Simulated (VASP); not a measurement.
# Timings for Mg5Cd11O16: PBEsol and HSE06

The system is a periodic cell of composition Mg5Cd11O16. A run at the HSE06 level (64 atoms, 1×1×1 k mesh) took 6.0 min in VASP, on one NVIDIA H100 GPU and 1 MPI rank on an AMD EPYC 7R13 (Zen 3).

Cell: 64 atoms, space group P1, edges of 9.146 Å, angles of 90°, 11.96 Å³ per atom. Single points with forces and stress, computed with VASP 6.6.1. Settings: plane waves to 520 eV with PAW (Cd, Mg, O); no spin polarisation.

| Method | k mesh | Gap (eV) | Pressure (GPa) | Largest force (eV/Å) | Wall time | Hardware | Notes |
| --- | --- | --- | --- | --- | --- | --- | --- |
| PBEsol | 1×1×1 shifted | 1.43 | 1.2 | 0.116 | 73 min | 1 MPI rank, Intel Xeon Platinum 8259CL (Cascade Lake) | symmetry off |
| HSE06 | 1×1×1 | 1.37 | 1.8 | 0.155 | 6.0 min | 1 × NVIDIA H100 + 1 MPI rank, AMD EPYC 7R13 (Zen 3) | PRECFOCK = Fast; also fields on a grid |

No ratio is drawn from the two times, since the runs differ in hardware and settings. The time of HSE06 includes a first step with PBE, which took 72 s.

Each step of the HSE06 run was launched with `mpirun -np 1 vasp_gam > vasp.out`.

Times are wall-clock times, each measured once on a host shared with other jobs, which makes it rough. Gaps are read on the k mesh, which can miss the band edges. The results hold for the settings shown, and need not be converged.
